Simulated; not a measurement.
# AlSi2H3Cl2 at 2 levels of theory: results, times and hardware

AlSi2H3Cl2 has 8 atoms, and is taken here as neutral and with spin multiplicity 1. A run at the r²SCAN-D4/def2-SVP level (105 basis functions) finished in 2.1 s, on 2 threads of an Intel Xeon Platinum 8259CL (Cascade Lake). Every run below took under ten seconds.

Neighbour distances include: Al–Cl 2.05 to 2.11 Å, Si–Si 2.29 Å, Al–Si 2.48 Å, Si–H 1.50 Å. Single points, run with an electronic-structure code. Hardware for each run: 2 threads of an Intel Xeon Platinum 8259CL (Cascade Lake).

| Method | Basis | Energy (hartree) | HOMO–LUMO gap (eV) | Wall time | Notes |
| --- | --- | --- | --- | --- | --- |
| r²SCAN-D4 | def2-SVP (105 functions) | −1742.96403 | 1.54 | 2.1 s | no search from other starts |
| HF | STO-3G (48 functions) | −1721.20483 | – | 0.38 s |  |

No cost ratio is given, since the runs differ in settings.

The r²SCAN-D4/def2-SVP run was launched with `dft run input.yaml --threads 2 --pin off --max-ram 4350MiB --events-out events.jsonl --progress --plain --runs-dir runs`.

Times are wall-clock times, each measured once on a shared host, where other jobs can slow it. The times of the program are those of a development build of December 2026. Unless noted, its times include a search for a lower state from other starts. The results hold for the settings shown, and need not be converged.
